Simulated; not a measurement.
# What r²SCAN and PBE0 cost for C6H8Si

C6H8Si (SMILES C=CC1=C[SiH2]C=C1) has 15 atoms, and is taken here as neutral and with spin multiplicity 3, which need not be its ground state. A run at the PBE0/def2-SVPD level (208 basis functions) took 37 s, on 2 threads of an AMD EPYC (Zen 3).

Neighbour distances: Si–C 1.87 Å, C–C 1.34 to 1.49 Å, Si–H 1.50 Å, C–H 1.09 to 1.10 Å. Single point, computed with an electronic-structure code. Settings: def2-SVPD (208 functions); unrestricted. PBE0 took 37 s on 2 threads of an AMD EPYC (Zen 3). Result: energy −522.14151 hartree.

Another geometry was used too. Neighbour distances: Si–C 1.88 Å, C–C 1.33 to 1.47 Å, Si–H 1.46 Å, C–H 1.08 Å. Single point, run with an electronic-structure code. Settings: def2-SVP (142 functions); unrestricted; no search from other starts. r²SCAN-D4 took 15 s on 2 threads of an AMD EPYC (Zen 3). Result: energy −522.37113 hartree.

The PBE0/def2-SVPD run was launched with `dft run input.yaml --threads 2 --pin off --max-ram 5220MiB --events-out events.jsonl --progress --plain --runs-dir runs`.

Times are wall-clock times, each measured once on a host shared with other jobs, which makes it rough. The program was a development build of December 2026, and later builds may differ in speed. Unless noted, its times include a search for a lower state from other starts. The results hold for the settings shown, and need not be converged.
